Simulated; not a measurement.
How long does CCSDT(Q) take for P2H?

P2H has 3 atoms, and is taken here as neutral and with spin multiplicity 4, which need not be its ground state. A run at the CCSDT(Q)/cc-pVTZ level (82 basis functions) finished in 10 s, on one NVIDIA H100 GPU and 2 threads of an AMD EPYC 7R13 (Zen 3).

Neighbour distances: P–P 1.99 Å, P–H 1.43 Å. Single points, computed with an electronic-structure code.

Method    Basis                       Energy (hartree)  Correlation energy (hartree)  Wall time  Hardware                                            Notes
PBE       cc-pVTZ (82 functions)      −682.88238        –                             2.6 s      1 thread, AMD EPYC 7R13 (Zen 3)                     unrestricted
revPBE    cc-pVTZ (82 functions)      −683.07349        –                             2.5 s      1 thread, AMD EPYC 7R13 (Zen 3)                     unrestricted
r²SCAN    cc-pVTZ (82 functions)      −683.15109        –                             7.0 s      1 thread, AMD EPYC 7R13 (Zen 3)                     unrestricted
HF        cc-pVTZ (82 functions)      −682.00686        –                             2.5 s      1 thread, AMD EPYC 7R13 (Zen 3)                     unrestricted
B3LYP     cc-pVTZ (82 functions)      −683.23655        –                             1.9 s      1 thread, AMD EPYC 7R13 (Zen 3)                     unrestricted
PBE0      cc-pVTZ (82 functions)      −682.94462        –                             2.0 s      1 thread, AMD EPYC 7R13 (Zen 3)                     unrestricted
ωB97M-V   cc-pVTZ (82 functions)      −683.15184        –                             17 s       1 thread, AMD EPYC 7R13 (Zen 3)                     unrestricted
B2PLYP    cc-pVTZ (82 functions)      −682.95177        –                             2.8 s      1 thread, AMD EPYC 7R13 (Zen 3)                     10 frozen orbitals; unrestricted
RPA@PBE   cc-pVTZ (82 functions)      −682.42579        −0.44277                      4.2 s      1 thread, AMD EPYC 7R13 (Zen 3)                     10 frozen orbitals; unrestricted
CCSD(T)   cc-pVTZ (82 functions)      −682.28022        −0.27334                      6.0 s      1 thread, AMD EPYC 7R13 (Zen 3)                     10 frozen orbitals; unrestricted
CCSD(T)   def2-QZVPP (170 functions)  −682.30974        −0.29237                      14 s       4 threads, Arm Neoverse V2                          10 frozen orbitals; unrestricted
CCSDT(Q)  cc-pVTZ (82 functions)      −682.28249        −0.27561                      10 s       1 × NVIDIA H100 + 2 threads, AMD EPYC 7R13 (Zen 3)  10 frozen orbitals; unrestricted
CCSDTQ    cc-pVDZ (41 functions)      −682.19275        −0.21389                      46 s       1 × NVIDIA H100 + 2 threads, AMD EPYC 7R13 (Zen 3)  10 frozen orbitals; unrestricted
full CI   6-31G (28 functions)        −681.94956        –                             11 s       1 × NVIDIA H100 + 2 threads, AMD EPYC 7R13 (Zen 3)  10 frozen orbitals; restricted open-shell

No ratio to PBE/cc-pVTZ is drawn for the higher levels, because of different hardware or settings or searches for a lower state. CCSDT(Q)/cc-pVTZ lies 2.27 millihartree below CCSD(T)/cc-pVTZ. A busy host probably lengthened the run of full CI/6-31G.

The CCSDT(Q)/cc-pVTZ run was launched with:
    dft run in.yaml --threads 2 --pin off --events-out ev --progress --plain --max-ram 23808MiB --backend cuda --devices 0, --max-vram 18GiB

Times are wall-clock times, each measured once on a host shared with other jobs, which makes it rough. Other jobs may have used the GPU too. The times of the program are those of a development build of December 2026. Unless noted, its times include a search for a lower state from other starts. Results belong to these settings; their convergence is not shown here.
